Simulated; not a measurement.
What PBE and RPA@PBE cost for Ge4Si

Ge4Si has 5 atoms, and is taken here with a charge of −1 and with spin multiplicity 2. A run at the RPA@PBE/def2-TZVPD level (259 basis functions) took 18 s, on 4 threads of an Arm Neoverse V1, building on an earlier run.

Neighbour distances: Ge–Ge 2.49 to 2.55 Å, Ge–Si 2.33 to 2.58 Å. Single points, run with an electronic-structure code. Settings: def2-TZVPD (259 functions); unrestricted; no search from other starts; started from an earlier run. Hardware for each run: 4 threads of an Arm Neoverse V1.

Method     Energy (hartree)  Correlation energy (hartree)  Wall time  Notes
LDA        −8583.90305       –                             5.0 s
PBE-D4     −8596.26147       –                             11 s       also forces
r²SCAN-D4  −8597.57218       –                             27 s
HSE06-D4   −8596.47148       –                             23 s
PBE0-D4    −8596.47316       –                             22 s
MP2        −8591.52953       −1.08812                      34 s       41 frozen orbitals
RPA@PBE    −8591.94547       −1.61439                      18 s       41 frozen orbitals

No ratio to PBE-D4 is drawn for the higher levels, since the runs differ in settings. ⟨S²⟩ of the unrestricted determinant reaches 0.94, against 0.75 for a pure spin state.

The RPA@PBE run was launched with:
    dft run in.yaml --threads 4 --pin off --events-out ev --progress --plain --max-ram 4787MiB

Times are wall-clock times, each measured once on a host shared with other jobs, which makes it rough. The times of the program are those of a development build of December 2026. The results hold for the settings shown, and need not be converged.
